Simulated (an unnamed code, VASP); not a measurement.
# Timings for In3BAs4: PBE, HSE06 and more

The system is a crystal of composition In3BAs4. A run at the HSE06 level (8 atoms, 4×4×4 k mesh) took 5.2 min in the unnamed code, on 4 threads of an Intel Xeon Platinum 8259CL (Cascade Lake).

Cell: 8 atoms, space group I-42m, edges of 7.025 Å, angles of 131.3°, 131.3° and 71.4°, 23.95 Å³ per atom. Single points with forces, stress and bands on a path, computed with the unnamed code. Settings: no spin polarisation. Hardware for each run: 4 threads of an Intel Xeon Platinum 8259CL (Cascade Lake).

| Method | Basis | k mesh | Gap (eV) | Pressure (GPa) | Largest force (eV/Å) | Wall time |
| --- | --- | --- | --- | --- | --- | --- |
| PBE | PAW, 420 eV | 6×6×6 | 0.05 | 2.0 | 0.150 | 21 s |
| r²SCAN | PAW, 500 eV | 6×6×6 | 0.41 | 0.0 | 0.004 | 23 s |
| HSE06 | PAW, 420 eV | 4×4×4 | 0.75 | −0.3 | 0.028 | 5.2 min |

No ratio to PBE is drawn for r²SCAN or HSE06, since the runs differ in settings.

Starting cell: 8 atoms, space group I-42m, edges of 7.095 Å, angles of 131.2°, 131.2° and 71.4°, 24.70 Å³ per atom. Relaxation of cell and atoms, run with VASP 6.6.1. Settings: plane waves to 550 eV with PAW (As, B, In_d); a 6×6×6 k mesh; no spin polarisation; r²SCAN with 4 MPI ranks on a virtual AMD Turin. Result: relaxed volume 23.96 Å³/atom, gap 0.42 eV.

The HSE06 run was launched with `dft run input.yaml --threads 4 --pin off --max-ram 6451MiB --backend cpu --events-out ev --progress --plain --runs-dir out`.

Times are wall-clock times, each measured once on a shared host, where other jobs can slow it. The unnamed code was a development build of December 2026, and later builds may differ in speed. Gaps are read on the k mesh, which can miss the band edges. The results hold for the settings shown, and need not be converged.
